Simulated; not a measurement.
# W16H2O: results and run times by method

The system is a slab of composition W16H2O. A run at the r²SCAN level (19 atoms, 5×6×1 k mesh) took 2.2 min, on 4 threads of an Intel Xeon at 2.5 GHz (Skylake/Cascade Lake). Every run below took under five minutes.

Cell: 19 atoms, edges of 6.320, 5.473 and 23.203 Å, angles of 90°, 90° and 54.7°. Single points with forces, run with an electronic-structure code. Settings: a 5×6×1 k mesh; no spin polarisation.
- PBE (plane waves to 420 eV with PAW): 11 s on one NVIDIA H100 GPU and 2 threads of an AMD EPYC 7R13 (Zen 3); no gap, largest force 0.615 eV/Å
- revPBE-D3(BJ) (plane waves to 420 eV with PAW): 9.9 s on one NVIDIA H100 GPU and 2 threads of an AMD EPYC 7R13 (Zen 3); no gap, largest force 0.520 eV/Å
- r²SCAN (plane waves to 500 eV with PAW): 2.2 min on 4 threads of an Intel Xeon at 2.5 GHz (Skylake/Cascade Lake); no gap, largest force 0.662 eV/Å
- r²SCAN (plane waves to 500 eV with PAW): 11 s on one NVIDIA H100 GPU and 2 threads of an AMD EPYC 7R13 (Zen 3); no gap, largest force 0.662 eV/Å

No ratio to PBE is drawn for r²SCAN (CPU) or r²SCAN (GPU), since the runs differ in hardware or settings. The forces show that the atoms are well away from equilibrium.

The r²SCAN (CPU) run was launched with `dft run input.yaml --threads 4 --pin off --max-ram 8192MiB --backend cpu --events-out ev --progress --plain --runs-dir out`.

Times are wall-clock times, each measured once on a host shared with other jobs, which makes it rough. Other jobs may have used the GPU too. The times of the program are those of a development build of December 2026. The results hold for the settings shown, and need not be converged.
